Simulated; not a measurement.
# What LDA and r²SCAN cost for Ti16Si32F

The system is a supercell of composition Ti16Si32F. A run at the r²SCAN level (49 atoms, 2×2×2 k mesh) needed 47 s, on 8 threads of an Arm Neoverse V2. Every run below took under a minute.

Cell: 49 atoms, edges of 9.568, 9.568 and 9.814 Å, angles of 104.3°, 104.3° and 119.7°, 13.89 Å³ per atom. Single points with forces, computed with an electronic-structure code. Settings: a 2×2×2 k mesh; no spin polarisation. Hardware for each run: 8 threads of an Arm Neoverse V2.

| Method | Basis | Gap (eV) | Largest force (eV/Å) | Wall time |
| --- | --- | --- | --- | --- |
| LDA | PAW (an earlier set), 420 eV | none | 0.264 | 23 s |
| PBEsol | PAW (an earlier set), 420 eV | none | 0.145 | 23 s |
| r²SCAN | PAW (an earlier set), 500 eV | none | 0.312 | 47 s |

No ratio to LDA is drawn for r²SCAN, since the runs differ in settings.

The r²SCAN run was launched with `dft run input.yaml --threads 8 --pin off --max-ram 19783MiB --backend cpu --events-out ev --progress --plain --runs-dir out`.

Times are wall-clock times, each measured once on a host shared with other jobs, which makes it rough. The program was a development build of December 2026, and later builds may differ in speed. Results belong to these settings; their convergence is not shown here.
